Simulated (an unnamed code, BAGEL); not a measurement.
# What HF and PBE0 cost for CH5ClNSi

CH5ClNSi (SMILES C[N][SiH2]Cl) has 9 atoms, and is taken here as neutral and with spin multiplicity 4, which need not be its ground state. A run at the PBE0/6-31++G** level (110 basis functions) needed 15 s in the unnamed code, on 2 threads of an AMD EPYC 7R13 (Zen 3).

Neighbour distances include: Si–Cl 2.04 Å, Si–N 1.73 Å, C–N 1.42 Å, Si–H 1.49 Å. Single point, run with BAGEL 1.2.2. Settings: def2-SVP (89 functions); unrestricted; density fitting with qzvpp-jkfit. HF took 5.7 s on 1 thread of an Intel Xeon Platinum 8259CL (Cascade Lake). Result: energy −843.12679 hartree, dipole 5.78 D.

Another geometry was used too. Neighbour distances include: Si–Cl 2.33 Å, Si–N 1.64 Å, C–N 1.36 Å, Si–H 1.56 to 1.67 Å. No bond of normal length joins CH4ClNSi and H, which come within 1.43 Å. The geometry need not be a minimum. Single point with forces, computed with the unnamed code. Settings: 6-31++G** (110 functions); restricted open-shell. PBE0 took 15 s on 2 threads of an AMD EPYC 7R13 (Zen 3). Result: energy −844.83012 hartree, dipole 3.78 D.

The PBE0/6-31++G** run was launched with `dft run in.yaml --threads 2 --pin off --events-out ev --progress --plain --max-ram 20480MiB --backend cpu`.

Times are wall-clock times, each measured once on a shared host, where other jobs can slow it. The times of the unnamed code are those of a development build of December 2026. Unless noted, its times include a search for a lower state from other starts. Results belong to these settings; their convergence is not shown here.
